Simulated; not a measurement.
# TaN: results and run times by method

TaN has 2 atoms, and is taken here as neutral and with spin multiplicity 3, which need not be its ground state. A run at the CCSDT(Q)/def2-TZVPP level (87 basis functions) needed 49 s, on one NVIDIA H100 GPU and 2 threads of an AMD EPYC 7R13 (Zen 3). Every run below took under a minute.

Neighbour distances: Ta–N 1.68 Å. Single points, computed with an electronic-structure code. Settings: unrestricted; core potential.

| Method | Basis | Energy (hartree) | Correlation energy (hartree) | Wall time | Hardware | Notes |
| --- | --- | --- | --- | --- | --- | --- |
| PBE | def2-TZVPP (87 functions) | −111.64644 | – | 4.8 s | 1 thread, AMD EPYC 7R13 (Zen 3) |  |
| r²SCAN | def2-TZVPP (87 functions) | −111.67190 | – | 6.5 s | 1 thread, AMD EPYC 7R13 (Zen 3) |  |
| HF | def2-TZVPP (87 functions) | −110.75596 | – | 3.5 s | 1 thread, AMD EPYC 7R13 (Zen 3) |  |
| B3LYP | def2-TZVPP (87 functions) | −111.68716 | – | 1.8 s | 1 thread, AMD EPYC 7R13 (Zen 3) |  |
| HSE06 | def2-TZVPP (87 functions) | −111.58809 | – | 1.9 s | 1 thread, AMD EPYC 7R13 (Zen 3) |  |
| ωB97M-V | def2-TZVPP (87 functions) | −111.55271 | – | 8.0 s | 1 thread, AMD EPYC 7R13 (Zen 3) |  |
| B2PLYP | def2-TZVPP (87 functions) | −111.45720 | – | 3.6 s | 1 thread, AMD EPYC 7R13 (Zen 3) | 5 frozen orbitals |
| RPA@PBE | def2-TZVPP (87 functions) | −111.24572 | −0.52493 | 7.0 s | 1 thread, AMD EPYC 7R13 (Zen 3) | 5 frozen orbitals |
| CCSD(T) | def2-TZVPP (87 functions) | −111.10048 | −0.34452 | 29 s | 1 thread, AMD EPYC 7R13 (Zen 3) | 5 frozen orbitals |
| CCSD(T) | def2-QZVPP (138 functions) | −111.12116 | −0.36132 | 21 s | 1 × NVIDIA H100 + 2 threads, AMD EPYC 7R13 (Zen 3) | 5 frozen orbitals |
| CCSDT(Q) | def2-TZVPP (87 functions) | −111.10439 | −0.34843 | 49 s | 1 × NVIDIA H100 + 2 threads, AMD EPYC 7R13 (Zen 3) | 5 frozen orbitals |

No ratio to PBE/def2-TZVPP is drawn for the higher levels, because of different hardware or settings or searches for a lower state. ⟨S²⟩ of the unrestricted determinant reaches 2.42, against 2.00 for a pure spin state. CCSDT(Q)/def2-TZVPP lies 3.91 millihartree below CCSD(T)/def2-TZVPP. The T1 diagnostic reaches 0.075, so coupled cluster is less dependable here than usual.

The CCSDT(Q)/def2-TZVPP run was launched with `dft run in.yaml --threads 2 --pin off --events-out ev --progress --plain --max-ram 16896MiB --backend cuda --devices 0, --max-vram 18GiB`.

Times are wall-clock times, each measured once on a shared host, where other jobs can slow it. Other jobs may have used the GPU too. The times of the program are those of a development build of December 2026. Unless noted, its times include a search for a lower state from other starts. Results belong to these settings; their convergence is not shown here.
